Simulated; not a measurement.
# ZnSi: results and run times by method

ZnSi has 2 atoms, and is taken here as neutral and with spin multiplicity 1. A run at the CCSD(T)/def2-SVP level (49 basis functions) finished in 2.1 s, on 1 thread of an Intel Xeon 6975P-C (Granite Rapids). Every run below took under a minute.

Neighbour distances: Zn–Si 2.39 Å. Single points, run with an electronic-structure code. Settings: def2-SVP (49 functions). Each one ran with 1 thread of an Intel Xeon 6975P-C (Granite Rapids).

| Method | Energy (hartree) | Correlation energy (hartree) | Wall time | Notes |
| --- | --- | --- | --- | --- |
| PBE | −2068.00916 | – | 6.5 s | unrestricted |
| r²SCAN | −2068.38303 | – | 14 s | unrestricted |
| HF | −2066.30350 | – | 3.3 s | unrestricted |
| B3LYP | −2068.49770 | – | 7.0 s | unrestricted |
| PBE0 | −2068.05776 | – | 6.5 s | unrestricted |
| ωB97M-V | −2068.30206 | – | 13 s | unrestricted |
| B2PLYP | −2067.96354 | – | 4.5 s | 14 frozen orbitals; unrestricted |
| MP2 | −2066.63910 | −0.33570 | 12 s | 14 frozen orbitals; unrestricted; density fitting; also forces |
| RPA@PBE | −2066.77873 | −0.49954 | 9.5 s | 14 frozen orbitals; unrestricted |
| CCSD(T) | −2066.63904 | −0.38231 | 2.1 s | 14 frozen orbitals |

No ratio to PBE is drawn for the higher levels, because of different settings or searches for a lower state. ⟨S²⟩ of the unrestricted determinant reaches 1.41, against 0.00 for a pure spin state.

The CCSD(T) run was launched with `dft run in.yaml --threads 1 --pin off --events-out ev --progress --plain --max-ram 2393MiB`.

Times are wall-clock times, each measured once on a host shared with other jobs, which makes it rough. The program was a development build of December 2026, and later builds may differ in speed. Unless noted, its times include a search for a lower state from other starts. The results hold for the settings shown, and need not be converged.
